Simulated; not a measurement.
# The cost of calculations on C10H8CrO4

C10H8CrO4 has 23 atoms, and is taken here as neutral and with spin multiplicity 3, which need not be its ground state. A run at the MP2/def2-SVP level (267 basis functions) took 69 s, on 4 threads of an Arm Neoverse N1, building on an earlier run. Every run below took under five minutes.

Neighbour distances: Cr–C 1.83 to 2.40 Å, C–O 1.17 to 1.42 Å, C–C 1.39 to 1.45 Å, C–H 1.10 to 1.11 Å. Single points, computed with an electronic-structure code. Settings: unrestricted; no search from other starts; started from an earlier run. Each run used 4 threads of an Arm Neoverse N1.
- PBE-D4 (def2-SVP, 267 functions): 25 s; energy −1729.66072 hartree
- r²SCAN-D4 (def2-SVP, 267 functions): 61 s; energy −1730.24402 hartree
- HF (STO-3G, 96 functions): 10 s; energy −1706.30477 hartree
- PBE0-D4 (def2-SVP, 267 functions): 53 s; energy −1729.62795 hartree
- MP2 (def2-SVP, 267 functions; 19 frozen orbitals): 69 s; energy −1727.65474 hartree, correlation energy −2.38167 hartree

No ratio to PBE-D4/def2-SVP is drawn for r²SCAN-D4/def2-SVP, PBE0-D4/def2-SVP or MP2/def2-SVP, because of a start from an earlier run. ⟨S²⟩ of the unrestricted determinant reaches 4.10, against 2.00 for a pure spin state.

The MP2/def2-SVP run was launched with `dft run in.yaml --threads 4 --pin off --events-out ev --progress --plain --max-ram 9574MiB`.

Times are wall-clock times, each measured once on a host shared with other jobs, which makes it rough. The times of the program are those of a development build of December 2026. The results hold for the settings shown, and need not be converged.
